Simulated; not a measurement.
How long does r²SCAN take for C3H6AgB?

C3H6AgB has 11 atoms, and is taken here as neutral and with spin multiplicity 1. A run at the r²SCAN-D4/def2-SVP level (117 basis functions) finished in 3.3 s, on 2 threads of an Arm Neoverse V1. Every run below took under ten seconds.

Neighbour distances include: Ag–C 2.26 to 2.36 Å, Ag–B 2.34 Å, C–C 1.21 to 1.45 Å, B–C 1.61 Å. Single points, computed with an electronic-structure code. Each one ran with 2 threads of an Arm Neoverse V1.

Method     Basis                     Energy (hartree)  Wall time  Notes
r²SCAN-D4  def2-SVP (117 functions)  −289.47922        3.3 s      no search from other starts; core potential
HF         STO-3G (53 functions)     −5286.51360       0.58 s

No ratio is drawn from the two times, since the runs differ in settings.

The r²SCAN-D4/def2-SVP run was launched with:
    dft run input.yaml --threads 2 --pin off --max-ram 4350MiB --events-out events.jsonl --progress --plain --runs-dir runs

Times are wall-clock times, each measured once on a host shared with other jobs, which makes it rough. The program was a development build of December 2026, and later builds may differ in speed. Unless noted, its times include a search for a lower state from other starts. The results hold for the settings shown, and need not be converged.
